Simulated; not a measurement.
# C4H8Cl3GaO: results and run times by method

C4H8Cl3GaO has 17 atoms, and is taken here as neutral and with spin multiplicity 3, which need not be its ground state. A run at the PBE0-D4/def2-TZVP level (362 basis functions) needed 3.6 min, on 4 threads of an Intel Xeon Platinum 8259CL (Cascade Lake).

Neighbour distances include: Ga–Cl 2.17 to 2.18 Å, Ga–O 2.06 Å, C–O 1.46 Å, C–C 1.53 to 1.55 Å. Single points, computed with an electronic-structure code. Settings: def2-TZVP (362 functions); unrestricted; no search from other starts. Each run used 4 threads of an Intel Xeon Platinum 8259CL (Cascade Lake).

| Method | Energy (hartree) | Wall time | Notes |
| --- | --- | --- | --- |
| PBE-D4 | −3536.90407 | 21 s | started from an earlier run |
| r²SCAN-D4 | −3537.79974 | 61 s | started from an earlier run |
| PBE0-D4 | −3537.05339 | 3.6 min |  |

No ratio to PBE-D4 is drawn for r²SCAN-D4 or PBE0-D4, because of different settings or a start from an earlier run.

The PBE0-D4 run was launched with `dft run in.yaml --threads 4 --pin off --events-out ev --progress --plain --max-ram 6963MiB`.

Times are wall-clock times, each measured once on a host shared with other jobs, which makes it rough. The program was a development build of December 2026, and later builds may differ in speed. The results hold for the settings shown, and need not be converged.
